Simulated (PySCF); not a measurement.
# Timings for CH7GeNO2Si: B97-2 and PBE0

CH7GeNO2Si (SMILES O=C(O)[SiH2][NH][GeH3]) has 13 atoms, and is taken here as neutral and with spin multiplicity 1. An NMR calculation at the PBE0/pcSseg-1 level (168 basis functions) finished in 17 s in PySCF, on 1 thread of an Arm Neoverse V2. Every run below took under a minute.

Neighbour distances include: Ge–N 1.86 Å, Si–N 1.72 Å, Si–C 1.92 Å, C–O 1.21 to 1.33 Å. NMR calculations, run with PySCF 2.14.0 (with in-house routines). Settings: density fitting. Hardware for each run: 1 thread of an Arm Neoverse V2.

| Method | Basis | Mean C shielding (ppm) | Mean H shielding (ppm) | HOMO–LUMO gap (eV) | Wall time | Notes |
| --- | --- | --- | --- | --- | --- | --- |
| B97-2 | pcSseg-2 (348 functions) | −7.7 | 27.01 | 6.32 | 53 s |  |
| PBE0 | pcSseg-1 (168 functions) | −4.0 | 26.93 | 6.74 | 17 s | also field gradients |

No cost ratio is given, since the runs differ in settings.

Times are wall-clock times, each measured once on a shared host, where other jobs can slow it. The results hold for the settings shown, and need not be converged.
